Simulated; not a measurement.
# C4H2F2Sn at 4 levels of theory: results, times and hardware

C4H2F2Sn (SMILES [CH][C][C+]([CH+]F)[Sn-2][F]) has 9 atoms, and is taken here as neutral and with spin multiplicity 1. A run at the CCSD(T)/def2-SVP level (120 basis functions) finished in 39 s, on 2 threads of an Arm Neoverse V2.

Neighbour distances include: Sn–F 1.96 Å, Sn–C 2.22 Å, C–F 1.34 Å, C–C 1.22 to 1.41 Å. Single points, run with an electronic-structure code. Settings: core potential. Each one ran with 2 threads of an Arm Neoverse V2.

| Method | Basis | Energy (hartree) | Correlation energy (hartree) | HOMO–LUMO gap (eV) | Dipole (D) | Wall time | Notes |
| --- | --- | --- | --- | --- | --- | --- | --- |
| PBE0 | def2-SVPD (174 functions) | −566.93238 | – | 3.99 | 2.29 | 8.1 s | also forces |
| MP2 | def2-TZVPP (264 functions) | −566.36312 | −1.41163 | – | – | 15 s | 10 frozen orbitals |
| CCSD(T) | def2-SVP (120 functions) | −565.54502 | −1.02947 | – | – | 39 s | 10 frozen orbitals |

No ratio to PBE0/def2-SVPD is drawn for MP2/def2-TZVPP or CCSD(T)/def2-SVP, since the runs differ in settings.

Another geometry was used too. Neighbour distances include: Sn–F 2.06 Å, Sn–C 2.32 Å, C–F 1.38 Å, C–C 1.20 to 1.41 Å. Single point, run with an electronic-structure code. Settings: def2-SVP (120 functions); no search from other starts; core potential. r²SCAN-D4 took 3.3 s on 2 threads of an Arm Neoverse V2. Result: energy −567.17057 hartree, HOMO–LUMO gap 2.55 eV.

The CCSD(T)/def2-SVP run was launched with `dft run input.yaml --threads 2 --pin off --max-ram 5220MiB --events-out events.jsonl --progress --plain --runs-dir runs`.

Each time is the wall time of a single run on a host shared with other jobs, which makes it rough. The program was a development build of December 2026, and later builds may differ in speed. Unless noted, its times include a search for a lower state from other starts. The results hold for the settings shown, and need not be converged.
